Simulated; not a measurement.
# What HF and r²SCAN cost for BSi2H3

BSi2H3 (SMILES B[SiH]=[Si]) has 6 atoms, and is taken here as neutral and with spin multiplicity 1. A run at the r²SCAN-D4/def2-SVP level (65 basis functions) finished in 5.8 s, on 1 thread of an Intel Xeon at 2.5 GHz (Skylake/Cascade Lake). Every run below took under ten seconds.

Neighbour distances: Si–Si 2.21 Å, B–Si 1.90 Å, Si–H 1.50 Å, B–H 1.18 Å. Single points, run with an electronic-structure code. Hardware for each run: 1 thread of an Intel Xeon at 2.5 GHz (Skylake/Cascade Lake).
- r²SCAN-D4 (def2-SVP, 65 functions; no search from other starts): 5.8 s; energy −605.22707 hartree
- HF (STO-3G, 26 functions): 1.0 s; energy −597.14214 hartree

No cost ratio is given, since the runs differ in settings. A busy host probably lengthened the run of r²SCAN-D4/def2-SVP.

The r²SCAN-D4/def2-SVP run was launched with `dft run input.yaml --threads 1 --pin off --max-ram 2610MiB --events-out events.jsonl --progress --plain --runs-dir runs`.

Each time is the wall time of a single run on a shared host, where other jobs can slow it. The program was a development build of December 2026, and later builds may differ in speed. Unless noted, its times include a search for a lower state from other starts. Results belong to these settings; their convergence is not shown here.
